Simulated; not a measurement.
What r²SCAN and CCSD(T) cost for C4H2Br2O

C4H2Br2O (SMILES Brc1ccc(Br)o1) has 9 atoms, and is taken here as neutral and with spin multiplicity 1. A run at the CCSD(T)/def2-SVP level (144 basis functions) took 48 s, on 2 threads of an Intel Xeon Platinum 8488C (Sapphire Rapids). Every run below took under a minute.

Neighbour distances: C–Br 1.85 Å, C–O 1.36 Å, C–C 1.37 to 1.43 Å, C–H 1.09 Å. Single points, computed with an electronic-structure code. Each one ran with 2 threads of an Intel Xeon Platinum 8488C (Sapphire Rapids).

Method   Basis                       Energy (hartree)  Correlation energy (hartree)  Wall time  Notes
MP2      def2-TZVPP (279 functions)  −5373.77525       −1.41103                      14 s       23 frozen orbitals
CCSD(T)  def2-SVP (144 functions)    −5372.68949       −1.21922                      48 s       23 frozen orbitals

No ratio is drawn from the two times, since the runs differ in settings.

Another geometry was used too. Neighbour distances: C–Br 1.86 Å, C–O 1.35 Å, C–C 1.36 to 1.42 Å, C–H 1.07 Å. Single point, run with an electronic-structure code. Settings: def2-SVP (144 functions); no search from other starts. r²SCAN-D4 took 2.2 s on 2 threads of an Intel Xeon Platinum 8488C (Sapphire Rapids). Result: energy −5376.19533 hartree, HOMO–LUMO gap 4.62 eV.

The CCSD(T)/def2-SVP run was launched with:
    dft run input.yaml --threads 2 --pin off --max-ram 5220MiB --events-out events.jsonl --progress --plain --runs-dir runs

Each time is the wall time of a single run on a host shared with other jobs, which makes it rough. The program was a development build of December 2026, and later builds may differ in speed. Unless noted, its times include a search for a lower state from other starts. The results hold for the settings shown, and need not be converged.
